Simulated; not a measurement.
# Timings for SiNH3Br: HF and r²SCAN

SiNH3Br has 6 atoms, and is taken here with a charge of +1 and with spin multiplicity 1. A run at the r²SCAN-D4/def2-SVP level (79 basis functions) needed 1.6 s, on 2 threads of an Arm Neoverse V1. Every run below took under ten seconds.

Neighbour distances: Si–N 1.67 Å, Br–H 1.39 Å, N–H 1.02 Å. No bond of normal length joins HBr and SiNH2, which come within 3.07 Å. Single points, computed with an electronic-structure code. Hardware for each run: 2 threads of an Arm Neoverse V1.

| Method | Basis | Energy (hartree) | Wall time | Notes |
| --- | --- | --- | --- | --- |
| r²SCAN-D4 | def2-SVP (79 functions) | −2919.40637 | 1.6 s | no search from other starts |
| HF | STO-3G (35 functions) | −2885.57060 | 0.14 s |  |

No cost ratio is given, since the runs differ in settings.

The r²SCAN-D4/def2-SVP run was launched with `dft run input.yaml --threads 2 --pin off --max-ram 4350MiB --events-out events.jsonl --progress --plain --runs-dir runs`.

Each time is the wall time of a single run on a host shared with other jobs, which makes it rough. The times of the program are those of a development build of December 2026. Unless noted, its times include a search for a lower state from other starts. The results hold for the settings shown, and need not be converged.
